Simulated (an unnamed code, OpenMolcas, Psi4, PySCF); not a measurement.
# The cost of calculations on SnSe

SnSe has 2 atoms, and is taken here with a charge of +1 and with spin multiplicity 2. A run at the full CI/STO-3G level (45 basis functions) needed 29 s in the unnamed code, on 1 thread of an Arm Neoverse V1.

Neighbour distances: Sn–Se 2.33 Å. Single points, run with the unnamed code. Settings: unrestricted.

| Method | Basis | Energy (hartree) | Correlation energy (hartree) | Wall time | Hardware | Notes |
| --- | --- | --- | --- | --- | --- | --- |
| PBE | STO-3G (45 functions) | −8338.95107 | – | 6.9 s | 1 thread, Arm Neoverse V1 |  |
| SVWN5 | STO-3G (45 functions) | −8330.61583 | – | 3.6 s | 1 thread, Arm Neoverse V1 |  |
| r²SCAN | STO-3G (45 functions) | −8340.24599 | – | 24 s | 1 thread, Arm Neoverse V1 |  |
| HF | STO-3G (45 functions) | −8336.68772 | – | 9.3 s | 1 thread, Arm Neoverse V1 |  |
| HSE06 | STO-3G (45 functions) | −8339.50628 | – | 9.6 s | 1 thread, Arm Neoverse V1 |  |
| PBE0 | STO-3G (45 functions) | −8339.48431 | – | 5.4 s | 1 thread, Arm Neoverse V1 |  |
| ωB97M-V | STO-3G (45 functions) | −8340.17717 | – | 95 s | 1 thread, Arm Neoverse V1 |  |
| B2PLYP | STO-3G (45 functions) | −8339.19707 | – | 19 s | 1 thread, Arm Neoverse V1 | 27 frozen orbitals |
| MP2 | STO-3G (45 functions) | −8336.72052 | −0.03279 | 22 s | 1 thread, Arm Neoverse V1 | 27 frozen orbitals |
| RPA@PBE | STO-3G (45 functions) | −8336.78669 | −0.14429 | 9.9 s | 1 thread, Arm Neoverse V1 | 27 frozen orbitals |
| CCSD(T) | STO-3G (45 functions) | −8336.74036 | −0.05263 | 21 s | 1 thread, Arm Neoverse V1 | 27 frozen orbitals |
| CCSD(T) | def2-TZVP (98 functions) | −2613.49619 | −0.53013 | 62 s | 1 thread, Arm Neoverse V2 | 13 frozen orbitals; core potential |
| CCSDT | STO-3G (45 functions) | −8336.74116 | −0.05344 | 29 s | 1 thread, Arm Neoverse V1 | 27 frozen orbitals |
| CCSDT(Q) | STO-3G (45 functions) | −8336.74135 | −0.05363 | 36 s | 1 thread, Arm Neoverse V1 | 27 frozen orbitals |
| full CI | STO-3G (45 functions) | −8336.75825 | – | 29 s | 1 thread, Arm Neoverse V1 | 27 frozen orbitals |

No ratio to PBE/STO-3G is drawn for the higher levels, because of different hardware or settings or searches for a lower state. ⟨S²⟩ of the unrestricted determinant reaches 1.64, against 0.75 for a pure spin state. CCSDT(Q)/STO-3G lies 0.99 millihartree below CCSD(T)/STO-3G. The T1 diagnostic reaches 0.059, so coupled cluster is less dependable here than usual.

The geometry is the same as above. Single points, run with Psi4 1.11. Settings: def2-TZVP (98 functions); unrestricted; core potential. Hardware for each run: 1 thread of an Intel Xeon at 2.5 GHz (Skylake/Cascade Lake).

| Method | Energy (hartree) | Correlation energy (hartree) | Notes |
| --- | --- | --- | --- |
| PBE | −2615.21943 | – | also forces |
| M06-L | −2615.66245 | – | also forces |
| HF | −2612.94008 | – |  |
| PBE0 | −2615.28820 | – | also forces |
| B2PLYP | −2614.98585 | – | 13 frozen orbitals; density fitting for correlation |
| MP2 | −2613.46849 | −0.52841 | 13 frozen orbitals |
| MP3 | −2613.45653 | −0.51645 | 13 frozen orbitals |
| CCSD | −2613.46502 | −0.52494 | 13 frozen orbitals |

MP2 gives 101 % of the correlation energy of CCSD.

The geometry is the same as above. Single points, computed with PySCF 2.14.0. Settings: STO-3G (45 functions); unrestricted.

| Method | Energy (hartree) | Correlation energy (hartree) | Notes |
| --- | --- | --- | --- |
| PBE | −8338.95107 | – |  |
| r²SCAN | −8340.24611 | – |  |
| HF | −8336.67435 | – |  |
| B3LYP | −8339.95409 | – |  |
| B2PLYP | −8339.20611 | – | 27 frozen orbitals |
| MP2 | −8336.71712 | −0.04278 | 27 frozen orbitals |
| CISD | −8336.74144 | −0.06709 | 27 frozen orbitals |
| CCSD(T) | −8336.75239 | −0.07805 | 27 frozen orbitals |
| CCSDT | −8336.75925 | −0.08490 | 27 frozen orbitals |

⟨S²⟩ of the unrestricted determinant reaches 1.64, against 0.75 for a pure spin state. CCSDT lies 6.86 millihartree below CCSD(T). The T1 diagnostic reaches 0.072, so coupled cluster is less dependable here than usual.

The geometry is the same as above. Single points, run with OpenMolcas 26.06. Settings: def2-TZVP (98 functions); unrestricted; core potential. Each one ran with 1 thread of an Arm Neoverse V1.

| Method | Energy (hartree) |
| --- | --- |
| PBE | −2615.21943 |
| r²SCAN | −2615.64317 |
| HF | −2612.94008 |
| B3LYP | −2615.68755 |

The full CI/STO-3G run was launched with `dft run job.yaml --threads 1 --pin off --max-ram 3480MiB --events-out events.jsonl --progress --plain --runs-dir runs`.

Each time is the wall time of a single run on a shared host, where other jobs can slow it. The unnamed code was a development build of December 2026, and later builds may differ in speed. Unless noted, its times include a search for a lower state from other starts. Results belong to these settings; their convergence is not shown here.
